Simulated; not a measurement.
What HF and r²SCAN cost for CH3AlCa

CH3AlCa (SMILES [CH2-][Al+][CaH]) has 6 atoms, and is taken here as neutral and with spin multiplicity 1. A run at the r²SCAN-D4/def2-SVP level (71 basis functions) finished in 1.4 s, on 2 threads of an Intel Xeon at 2.7 GHz. Every run below took under ten seconds.

Neighbour distances: Ca–Al 2.83 Å, Al–C 1.89 Å, Ca–H 1.93 Å, C–H 1.11 Å. Single points, computed with an electronic-structure code. Each one ran with 2 threads of an Intel Xeon at 2.7 GHz.

Method     Basis                    Energy (hartree)  Wall time  Notes
r²SCAN-D4  def2-SVP (71 functions)  −959.50546        1.4 s      no search from other starts
HF         STO-3G (30 functions)    −947.89861        0.20 s

No ratio is drawn from the two times, since the runs differ in settings.

The r²SCAN-D4/def2-SVP run was launched with:
    dft run input.yaml --threads 2 --pin off --max-ram 4350MiB --events-out events.jsonl --progress --plain --runs-dir runs

Each time is the wall time of a single run on a shared host, where other jobs can slow it. The program was a development build of December 2026, and later builds may differ in speed. Unless noted, its times include a search for a lower state from other starts. Results belong to these settings; their convergence is not shown here.
